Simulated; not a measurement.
# C4H5BrN2S: results and run times by method

C4H5BrN2S (SMILES BrCCc1ncns1) has 13 atoms, and is taken here as neutral and with spin multiplicity 1. A run at the CCSD(T)/def2-SVP level (159 basis functions) finished in 62 s, on 4 threads of an Arm Neoverse V1. Every run below took under five minutes.

Neighbour distances include: C–Br 1.94 Å, N–S 1.66 Å, C–S 1.72 Å, C–N 1.31 to 1.36 Å. Single points, computed with an electronic-structure code. Each one ran with 4 threads of an Arm Neoverse V1.

| Method | Basis | Energy (hartree) | Correlation energy (hartree) | Wall time | Notes |
| --- | --- | --- | --- | --- | --- |
| MP2 | def2-TZVPP (346 functions) | −3234.82644 | −1.49976 | 14 s | 20 frozen orbitals |
| CCSD(T) | def2-SVP (159 functions) | −3233.87728 | −1.31273 | 62 s | 20 frozen orbitals |

No ratio is drawn from the two times, since the runs differ in settings.

Another geometry was used too. Neighbour distances include: C–Br 1.95 Å, N–S 1.63 Å, C–S 1.75 Å, C–N 1.29 to 1.34 Å. Single point, computed with an electronic-structure code. Settings: def2-SVP (159 functions); no search from other starts. r²SCAN-D4 took 2.5 s on 4 threads of an Arm Neoverse V1. Result: energy −3236.46696 hartree.

The CCSD(T)/def2-SVP run was launched with `dft run input.yaml --threads 4 --pin off --max-ram 7830MiB --events-out events.jsonl --progress --plain --runs-dir runs`.

Each time is the wall time of a single run on a host shared with other jobs, which makes it rough. The times of the program are those of a development build of December 2026. Unless noted, its times include a search for a lower state from other starts. Results belong to these settings; their convergence is not shown here.
